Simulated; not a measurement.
# The cost of calculations on CH5NS

CH5NS (SMILES CSN) has 8 atoms, and is taken here as neutral and with spin multiplicity 1. A run at the CCSD(T)/def2-TZVP level (129 basis functions) needed 6.9 s, on 2 threads of an Arm Neoverse V2. Every run below took under ten seconds.

Neighbour distances: N–S 1.69 Å, C–S 1.82 Å, N–H 1.01 Å, C–H 1.09 Å. Single points, computed with an electronic-structure code. Each run used 2 threads of an Arm Neoverse V2.
- PBE0 (def2-TZVPD, 165 functions; also forces): 2.2 s; energy −493.84261 hartree, HOMO–LUMO gap 6.52 eV, dipole 2.46 D
- CCSD(T) (def2-TZVP, 129 functions; 7 frozen orbitals): 6.9 s; energy −493.40707 hartree, correlation energy −0.61762 hartree

No cost ratio is given, since the runs differ in settings.

Another geometry was used too. Neighbour distances: N–S 1.69 Å, C–S 1.83 Å, N–H 1.01 Å, C–H 1.08 to 1.09 Å. Single point, run with an electronic-structure code. Settings: def2-SVP (71 functions); no search from other starts. r²SCAN-D4 took 0.82 s on 2 threads of an Arm Neoverse V2. Result: energy −493.75168 hartree.

The CCSD(T)/def2-TZVP run was launched with `dft run input.yaml --threads 2 --pin off --max-ram 4350MiB --events-out events.jsonl --progress --plain --runs-dir runs`.

Each time is the wall time of a single run on a shared host, where other jobs can slow it. The times of the program are those of a development build of December 2026. Unless noted, its times include a search for a lower state from other starts. The results hold for the settings shown, and need not be converged.
